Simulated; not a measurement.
# Timings for SiH4SO2: LDA, CCSD(T) and more

SiH4SO2 (SMILES O[SiH](O)S) has 8 atoms, and is taken here as neutral and with spin multiplicity 1. A run at the CCSD(T)/def2-TZVPP level (202 basis functions) finished in 77 s, on 2 threads of an Arm Neoverse V1. Every run below took under five minutes.

Neighbour distances include: Si–S 2.14 Å, Si–O 1.63 to 1.64 Å, S–H 1.34 Å, Si–H 1.48 Å. Single points, computed with an electronic-structure code. Hardware for each run: 2 threads of an Arm Neoverse V1.

| Method | Basis | Energy (hartree) | Correlation energy (hartree) | HOMO–LUMO gap (eV) | Dipole (D) | Wall time | Notes |
| --- | --- | --- | --- | --- | --- | --- | --- |
| LDA | def2-TZVPP (202 functions) | −837.14617 | – | 5.86 | – | 1.4 s |  |
| BLYP-D4 | def2-TZVPP (202 functions) | −840.74739 | – | 5.77 | – | 2.4 s |  |
| B97M-V | def2-TZVPP (202 functions) | −840.54608 | – | 6.47 | – | 11 s |  |
| r²SCAN-D4 | def2-TZVPP (202 functions) | −840.64470 | – | 6.54 | 2.08 | 6.0 s | also forces |
| CAM-B3LYP-D4 | def2-TZVPP (202 functions) | −840.74571 | – | 10.31 | – | 3.7 s |  |
| HSE06-D4 | def2-TZVPP (202 functions) | −840.32960 | – | 7.31 | – | 3.7 s |  |
| PBE0-D4 | def2-TZVPP (202 functions) | −840.35059 | – | 8.10 | – | 3.0 s |  |
| B2PLYP | def2-TZVPP (202 functions) | −840.42677 | – | – | – | 6.0 s | 12 frozen orbitals |
| MP2 | def2-QZVPP (374 functions) | −839.63046 | −0.84563 | – | – | 19 s | 12 frozen orbitals |
| RPA@PBE | def2-TZVPP (202 functions) | −839.95199 | −1.24856 | – | – | 5.0 s | 12 frozen orbitals |
| CCSD(T) | def2-TZVPP (202 functions) | −839.59778 | −0.84128 | – | – | 77 s | 12 frozen orbitals |

On like hardware and at like settings, B2PLYP/def2-TZVPP took about 4.1 times as long as LDA/def2-TZVPP, RPA@PBE/def2-TZVPP about 3.4 times and CCSD(T)/def2-TZVPP about 53 times. No ratio to LDA/def2-TZVPP is drawn for r²SCAN-D4/def2-TZVPP or MP2/def2-QZVPP, since the runs differ in settings.

The CCSD(T)/def2-TZVPP run was launched with `dft run in.yaml --threads 2 --pin off --events-out ev --progress --plain --max-ram 4352MiB`.

Times are wall-clock times, each measured once on a shared host, where other jobs can slow it. The program was a development build of December 2026, and later builds may differ in speed. Unless noted, its times include a search for a lower state from other starts. Results belong to these settings; their convergence is not shown here.
